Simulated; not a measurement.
# How long does CCSD(T) take for MgAlH2OCl?

MgAlH2OCl has 6 atoms, and is taken here as neutral and with spin multiplicity 1. A run at the CCSD(T)/def2-TZVPP level (175 basis functions) took 62 s, on 2 threads of an Arm Neoverse V2. Every run below took under five minutes.

Neighbour distances include: Al–Cl 2.13 Å, Mg–Al 2.77 Å, Mg–O 1.77 Å, Mg–H 1.76 Å. Single points, run with an electronic-structure code. Settings: def2-TZVPP (175 functions). Hardware for each run: 2 threads of an Arm Neoverse V2.
- PBE-D4: 1.9 s; energy −978.74550 hartree
- r²SCAN-D4: 4.8 s; energy −979.14969 hartree
- B3LYP-D4: 2.6 s; energy −979.34018 hartree
- PBE0-D4: 2.8 s; energy −978.82029 hartree, HOMO–LUMO gap 4.11 eV
- ωB97M-V: 11 s; energy −979.19817 hartree
- CCSD(T) (12 frozen orbitals): 62 s; energy −977.95859 hartree, correlation energy −0.76833 hartree

On like hardware and at like settings, r²SCAN-D4 took about 2.6 times as long as PBE-D4, ωB97M-V about 6.0 times and CCSD(T) about 33 times.

The CCSD(T) run was launched with `dft run in.yaml --threads 2 --pin off --events-out ev --progress --plain --max-ram 4352MiB`.

Times are wall-clock times, each measured once on a host shared with other jobs, which makes it rough. The times of the program are those of a development build of December 2026. Unless noted, its times include a search for a lower state from other starts. The results hold for the settings shown, and need not be converged.
